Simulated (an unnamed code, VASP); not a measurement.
What r²SCAN cost for Y2Cl3

The system is a crystal of composition Y2Cl3. A relaxation of cell and atoms at the r²SCAN+rVV10 level (10 atoms, 4×4×4 k mesh) finished in 2.1 h in VASP, with 1 MPI rank on an Intel Xeon (Emerald Rapids).

Starting cell: 10 atoms, space group R-3c, edges of 8.057 Å, angles of 44.8°, 23.63 Å³ per atom. Relaxation of cell and atoms, run with VASP 6.6.1. Settings: plane waves to 550 eV with PAW (Cl, Y_sv); a 4×4×4 k mesh; no spin polarisation. r²SCAN+rVV10 took 2.1 h with 1 MPI rank on an Intel Xeon (Emerald Rapids). Result: relaxed volume 24.33 Å³/atom, no gap.

The time of r²SCAN+rVV10 includes a first relaxation with PBE, which took 18 min.

Starting cell: 10 atoms, space group R-3c, edges of 7.477 Å, angles of 55.3°, 26.32 Å³ per atom. Relaxation of cell and atoms, computed with the unnamed code. Settings: plane waves to 420 eV with PAW; a 4×4×4 k mesh; no spin polarisation; PBEsol. Result: relaxed volume 23.63 Å³/atom, no gap.

Each step of the r²SCAN+rVV10 run was launched with:
    mpirun -np 1 vasp_std > vasp.out

Each time is the wall time of a single run on a shared host, where other jobs can slow it. The unnamed code was a development build of December 2026. Results belong to these settings; their convergence is not shown here.
